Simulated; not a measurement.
# How long does HSE06 take for Al16O24Cl?

The system is a supercell of composition Al16O24Cl. A run at the HSE06 level (41 atoms, 1×1×1 shifted k mesh) needed 27 s, on one NVIDIA H100 GPU and 2 threads of an AMD EPYC 7R13 (Zen 3), building on an earlier run. Every run below took under a minute.

Cell: 41 atoms, edges of 5.181, 10.361 and 10.361 Å, angles of 55.3°, 8.54 Å³ per atom. Single points with forces, run with an electronic-structure code. Settings: a 1×1×1 shifted k mesh; spin-polarised; total moment held. Hardware for each run: one NVIDIA H100 GPU and 2 threads of an AMD EPYC 7R13 (Zen 3).
- PBE (plane waves to 550 eV with PAW (an earlier set)): 2.3 s; gap 1.17 eV, largest force 0.027 eV/Å, net moment 1.00 μB
- r²SCAN (plane waves to 500 eV with PAW (an earlier set)): 3.1 s; gap 1.91 eV, largest force 0.245 eV/Å, net moment 1.00 μB
- HSE06 (plane waves to 420 eV with PAW (an earlier set); started from an earlier run; also populations, field gradients and analysis of states): 27 s; gap 3.18 eV, largest force 0.352 eV/Å, net moment 1.00 μB

No ratio to PBE is drawn for r²SCAN or HSE06, since the runs differ in settings.

Each time is the wall time of a single run on a host shared with other jobs, which makes it rough. Other jobs may have used the GPU too. The times of the program are those of a development build of December 2026. With spin, its times can include a search for a lower state. Gaps lie between the cell's highest filled and lowest empty level on the k mesh. The 1×1×1 mesh is coarse, and a denser one would cost more. The results hold for the settings shown, and need not be converged.
